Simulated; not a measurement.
# Timings for GeSiHF2: HF and r²SCAN

GeSiHF2 (SMILES F.[F][Ge][Si]) has 5 atoms, and is taken here as neutral and with spin multiplicity 2. A run at the r²SCAN-D4/def2-SVP level (83 basis functions) needed 5.1 s, on 1 thread of an Intel Xeon 6975P-C (Granite Rapids). Every run below took under ten seconds.

Neighbour distances: Ge–Si 2.41 Å, Ge–F 2.02 Å, F–H 0.96 Å. No bond of normal length joins GeSiF and HF, which come within 1.58 Å. Single points, computed with an electronic-structure code. Settings: unrestricted. Each one ran with 1 thread of an Intel Xeon 6975P-C (Granite Rapids).
- r²SCAN-D4 (def2-SVP, 83 functions; no search from other starts): 5.1 s; energy −2566.08668 hartree
- HF (STO-3G, 38 functions): 3.0 s; energy −2533.80763 hartree

No cost ratio is given, since the runs differ in settings. ⟨S²⟩ of the unrestricted determinant reaches 1.11, against 0.75 for a pure spin state.

The r²SCAN-D4/def2-SVP run was launched with `dft run input.yaml --threads 1 --pin off --max-ram 2610MiB --events-out events.jsonl --progress --plain --runs-dir runs`.

Each time is the wall time of a single run on a host shared with other jobs, which makes it rough. The times of the program are those of a development build of December 2026. Unless noted, its times include a search for a lower state from other starts. The results hold for the settings shown, and need not be converged.
